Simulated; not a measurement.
# CH9GePSi: results and run times by method

CH9GePSi (SMILES [SiH3][CH2][GeH2][PH2]) has 13 atoms, and is taken here as neutral and with spin multiplicity 1. A run at the CCSD(T)/def2-TZVPP level (289 basis functions) took 4.1 min, on 4 threads of a virtual AMD Turin. Every run below took under five minutes.

Neighbour distances include: Ge–P 2.32 Å, Ge–C 1.96 Å, Si–C 1.87 Å, Ge–H 1.54 Å. Single points, run with an electronic-structure code. Each one ran with 4 threads of a virtual AMD Turin.

| Method | Basis | Energy (hartree) | Correlation energy (hartree) | HOMO–LUMO gap (eV) | Dipole (D) | Wall time | Notes |
| --- | --- | --- | --- | --- | --- | --- | --- |
| BLYP-D4 | def2-TZVPP (289 functions) | −2751.43578 | – | 5.44 | – | 3.2 s |  |
| revPBE-D4 | def2-TZVPP (289 functions) | −2751.13530 | – | 5.55 | – | 3.0 s |  |
| B97M-V | def2-TZVPP (289 functions) | −2750.86221 | – | 6.05 | – | 9.0 s |  |
| r²SCAN-D4 | def2-TZVPP (289 functions) | −2751.31915 | – | 6.01 | 1.16 | 5.5 s | also forces |
| HSE06-D4 | def2-TZVPP (289 functions) | −2750.82986 | – | 6.68 | – | 6.0 s |  |
| PBE0-D4 | def2-TZVPP (289 functions) | −2750.84703 | – | 7.43 | – | 5.5 s |  |
| ωB97X-V | def2-TZVPP (289 functions) | −2751.10832 | – | 11.65 | – | 8.5 s |  |
| PBE-QIDH | def2-TZVPP (289 functions) | −2750.33645 | – | – | – | 8.0 s | 20 frozen orbitals |
| MP2 | def2-QZVPP (556 functions) | −2749.27779 | −1.02632 | – | – | 45 s | 20 frozen orbitals |
| RPA@PBE | def2-TZVPP (289 functions) | −2749.40819 | −1.28979 | – | – | 9.1 s | 20 frozen orbitals |
| CCSD(T) | def2-TZVPP (289 functions) | −2749.01205 | −0.82325 | – | – | 4.1 min | 20 frozen orbitals |

On like hardware and at like settings, PBE-QIDH/def2-TZVPP took about 2.5 times as long as BLYP-D4/def2-TZVPP, RPA@PBE/def2-TZVPP about 2.8 times and CCSD(T)/def2-TZVPP about 78 times. No ratio to BLYP-D4/def2-TZVPP is drawn for r²SCAN-D4/def2-TZVPP or MP2/def2-QZVPP, since the runs differ in settings.

Each time is the wall time of a single run on a host shared with other jobs, which makes it rough. The program was a development build of December 2026, and later builds may differ in speed. Unless noted, its times include a search for a lower state from other starts. Results belong to these settings; their convergence is not shown here.
